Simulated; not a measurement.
# How long does CCSD(T) take for C6H12O3?

C6H12O3 (SMILES CCOCOC(=O)CC) has 21 atoms, and is taken here as neutral and with spin multiplicity 1. A run at the CCSD(T)/def2-TZVPP level (447 basis functions) finished in 32 s, on one NVIDIA H100 GPU and 4 threads of an AMD EPYC 7R13 (Zen 3). Every run below took under a minute.

Neighbour distances: C–O 1.20 to 1.43 Å, C–C 1.50 to 1.53 Å, C–H 1.09 to 1.10 Å. Single points, run with an electronic-structure code. Each one ran with one NVIDIA H100 GPU and 4 threads of an AMD EPYC 7R13 (Zen 3).

| Method | Basis | Energy (hartree) | Correlation energy (hartree) | HOMO–LUMO gap (eV) | Dipole (D) | Wall time | Notes |
| --- | --- | --- | --- | --- | --- | --- | --- |
| LDA | def2-TZVPP (447 functions) | −457.91835 | – | 5.20 | – | 17 s |  |
| BLYP-D4 | def2-TZVPP (447 functions) | −461.60112 | – | 5.31 | – | 16 s |  |
| B97M-V | def2-TZVPP (447 functions) | −461.66846 | – | 6.13 | – | 23 s |  |
| r²SCAN-D4 | def2-TZVPP (447 functions) | −461.48001 | – | 5.89 | 2.96 | 37 s | also forces |
| HSE06-D4 | def2-TZVPP (447 functions) | −461.19003 | – | 7.25 | – | 12 s |  |
| LC-ωPBE | def2-TZVPP (447 functions) | −461.45108 | – | 13.24 | – | 11 s |  |
| PBE0-D4 | def2-TZVPP (447 functions) | −461.21531 | – | 8.05 | – | 21 s |  |
| PBE-QIDH | def2-TZVPP (447 functions) | −461.13761 | – | – | – | 13 s | 9 frozen orbitals |
| MP2 | def2-QZVPP (873 functions) | −460.84054 | −1.83787 | – | – | 10 s | 9 frozen orbitals |
| RPA@PBE | def2-TZVPP (447 functions) | −461.63226 | −2.75353 | – | – | 7.5 s | 9 frozen orbitals |
| CCSD(T) | def2-TZVPP (447 functions) | −460.82819 | −1.84656 | – | – | 32 s | 9 frozen orbitals |

No ratio to LDA/def2-TZVPP is drawn for the higher levels, because of different settings or a GPU on a shared host. A busy host probably lengthened several of these runs.

The CCSD(T)/def2-TZVPP run was launched with `dft run in.yaml --threads 4 --pin off --events-out ev --progress --plain --max-ram 66560MiB --backend cuda --devices 0, --max-vram 37GiB`.

Each time is the wall time of a single run on a host shared with other jobs, which makes it rough. Other jobs may have used the GPU too. The times of the program are those of a development build of December 2026. Unless noted, its times include a search for a lower state from other starts. Results belong to these settings; their convergence is not shown here.
